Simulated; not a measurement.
Timings for AlSn2H7: HF and r²SCAN

AlSn2H7 has 10 atoms, and is taken here as neutral and with spin multiplicity 1. A run at the r²SCAN-D4/def2-SVP level (105 basis functions) finished in 2.2 s, on 2 threads of an Arm Neoverse V1.

Neighbour distances: Sn–Sn 3.11 Å, Al–Sn 2.86 Å, Sn–H 1.78 to 2.07 Å, Al–H 1.55 to 1.69 Å. Single points, computed with an electronic-structure code. Hardware for each run: 2 threads of an Arm Neoverse V1.

Method     Basis                     Energy (hartree)  Wall time  Notes
r²SCAN-D4  def2-SVP (105 functions)  −675.17291        2.2 s      no search from other starts; core potential
HF         STO-3G (70 functions)     −12169.35354      1.2 s

No ratio is drawn from the two times, since the runs differ in settings.

The r²SCAN-D4/def2-SVP run was launched with:
    dft run input.yaml --threads 2 --pin off --max-ram 4350MiB --events-out events.jsonl --progress --plain --runs-dir runs

Times are wall-clock times, each measured once on a host shared with other jobs, which makes it rough. The program was a development build of December 2026, and later builds may differ in speed. Unless noted, its times include a search for a lower state from other starts. Results belong to these settings; their convergence is not shown here.
